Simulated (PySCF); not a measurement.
# The cost of calculations on CH3BrNSi

CH3BrNSi (SMILES C=N[SiH]Br) has 7 atoms, and is taken here as neutral and with spin multiplicity 2. A run at the PBE0-D3(BJ)/def2-TZVP level (165 basis functions) needed 7.9 s in PySCF, on 1 thread of an AMD EPYC 9R45 (Zen 5). Every run below took under ten seconds.

Neighbour distances include: Si–Br 2.22 Å, Si–N 1.74 Å, C–N 1.27 Å, Si–H 1.50 Å. Single points, computed with PySCF 2.14.0 (with in-house routines). Settings: unrestricted; density fitting. Hardware for each run: 1 thread of an AMD EPYC 9R45 (Zen 5).

| Method | Basis | Energy (hartree) | Dipole (D) | Wall time |
| --- | --- | --- | --- | --- |
| HF | def2-TZVPD (201 functions) | −2955.46640 | 3.08 | 6.0 s |
| PBE0-D3(BJ) | def2-TZVP (165 functions) | −2957.81848 | 2.53 | 7.9 s |

No cost ratio is given, since the runs differ in settings.

Each time is the wall time of a single run on a host shared with other jobs, which makes it rough. Results belong to these settings; their convergence is not shown here.
